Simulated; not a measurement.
# What r²SCAN and CCSD(T) cost for C2H2KLi

C2H2KLi has 6 atoms, and is taken here as neutral and with spin multiplicity 1. A run at the CCSD(T)/def2-TZVPP level (142 basis functions) took 31 s, on 1 thread of an Arm Neoverse V1. Every run below took under a minute.

Neighbour distances include: K–C 2.79 Å, K–Li 3.03 Å, C–C 1.25 Å, Li–C 2.06 to 2.38 Å. Single points, computed with an electronic-structure code. Each one ran with 1 thread of an Arm Neoverse V1.

| Method | Basis | Energy (hartree) | Correlation energy (hartree) | HOMO–LUMO gap (eV) | Dipole (D) | Wall time | Notes |
| --- | --- | --- | --- | --- | --- | --- | --- |
| PBE0 | def2-TZVPD (145 functions) | −684.54027 | – | 4.69 | 4.48 | 6.0 s | also forces |
| CCSD(T) | def2-TZVPP (142 functions) | −684.06696 | −0.58445 | – | – | 31 s | 7 frozen orbitals |

No ratio is drawn from the two times, since the runs differ in settings.

Another geometry was used too. Neighbour distances include: K–C 2.60 Å, K–Li 2.90 Å, C–C 1.22 Å, Li–C 2.12 to 2.41 Å. Single point, computed with an electronic-structure code. Settings: def2-SVP (71 functions); no search from other starts. r²SCAN-D4 took 2.2 s on 1 thread of an Arm Neoverse V1. Result: energy −684.56169 hartree.

The CCSD(T)/def2-TZVPP run was launched with `dft run input.yaml --threads 1 --pin off --max-ram 2610MiB --events-out events.jsonl --progress --plain --runs-dir runs`.

Times are wall-clock times, each measured once on a host shared with other jobs, which makes it rough. The program was a development build of December 2026, and later builds may differ in speed. Unless noted, its times include a search for a lower state from other starts. The results hold for the settings shown, and need not be converged.
